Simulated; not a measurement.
# What HF and r²SCAN cost for C4H6Zn

C4H6Zn has 11 atoms, and is taken here as neutral and with spin multiplicity 1. A run at the r²SCAN-D4/def2-SVP level (117 basis functions) finished in 8.4 s, on 2 threads of an AMD EPYC (Zen 3). Every run below took under a minute.

Neighbour distances: Zn–C 2.03 to 2.38 Å, C–C 1.50 Å, C–H 1.08 to 1.09 Å. Single points, run with an electronic-structure code. Hardware for each run: 2 threads of an AMD EPYC (Zen 3).
- r²SCAN-D4 (def2-SVP, 117 functions; no search from other starts): 8.4 s; energy −1934.83653 hartree
- HF (STO-3G, 44 functions): 13 s; energy −1910.33332 hartree

No ratio is drawn from the two times, since the runs differ in settings.

The r²SCAN-D4/def2-SVP run was launched with `dft run input.yaml --threads 2 --pin off --max-ram 4350MiB --events-out events.jsonl --progress --plain --runs-dir runs`.

Each time is the wall time of a single run on a host shared with other jobs, which makes it rough. The times of the program are those of a development build of December 2026. Unless noted, its times include a search for a lower state from other starts. The results hold for the settings shown, and need not be converged.
